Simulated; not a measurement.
# Timings for CBNZn: HF and r²SCAN

CBNZn (SMILES B1=[C]2[Zn][N]12) has 4 atoms, and is taken here as neutral and with spin multiplicity 1. A run at the r²SCAN-D4/def2-SVP level (73 basis functions) took 3.0 s, on 1 thread of an Arm Neoverse V1.

Neighbour distances include: Zn–N 2.20 Å, Zn–C 2.08 Å, C–N 1.38 Å, B–N 1.38 Å. Single points, computed with an electronic-structure code. Each run used 1 thread of an Arm Neoverse V1.
- r²SCAN-D4 (def2-SVP, 73 functions; no search from other starts): 3.0 s; energy −1896.45426 hartree
- HF (STO-3G, 33 functions): 1.0 s; energy −1872.52896 hartree

No cost ratio is given, since the runs differ in settings.

The r²SCAN-D4/def2-SVP run was launched with `dft run input.yaml --threads 1 --pin off --max-ram 2610MiB --events-out events.jsonl --progress --plain --runs-dir runs`.

Each time is the wall time of a single run on a host shared with other jobs, which makes it rough. The program was a development build of December 2026, and later builds may differ in speed. Unless noted, its times include a search for a lower state from other starts. Results belong to these settings; their convergence is not shown here.
